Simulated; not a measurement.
# C3H9Si at 2 levels of theory: results, times and hardware

C3H9Si (SMILES CCC[SiH2+]) has 13 atoms, and is taken here with a charge of +1 and with spin multiplicity 1. A run at the r²SCAN-D4/def2-SVP level (105 basis functions) needed 4.2 s, on 1 thread of an AMD EPYC 7R43 (Zen 3). Every run below took under ten seconds.

Neighbour distances: Si–C 1.87 Å, C–C 1.52 to 1.56 Å, Si–H 1.46 Å, C–H 1.09 to 1.10 Å. Single points, run with an electronic-structure code. Hardware for each run: 1 thread of an AMD EPYC 7R43 (Zen 3).

| Method | Basis | Energy (hartree) | Wall time | Notes |
| --- | --- | --- | --- | --- |
| r²SCAN-D4 | def2-SVP (105 functions) | −408.62097 | 4.2 s | no search from other starts |
| HF | STO-3G (33 functions) | −402.86024 | 0.35 s |  |

No ratio is drawn from the two times, since the runs differ in settings.

The r²SCAN-D4/def2-SVP run was launched with `dft run input.yaml --threads 1 --pin off --max-ram 2610MiB --events-out events.jsonl --progress --plain --runs-dir runs`.

Times are wall-clock times, each measured once on a shared host, where other jobs can slow it. The times of the program are those of a development build of December 2026. Unless noted, its times include a search for a lower state from other starts. The results hold for the settings shown, and need not be converged.
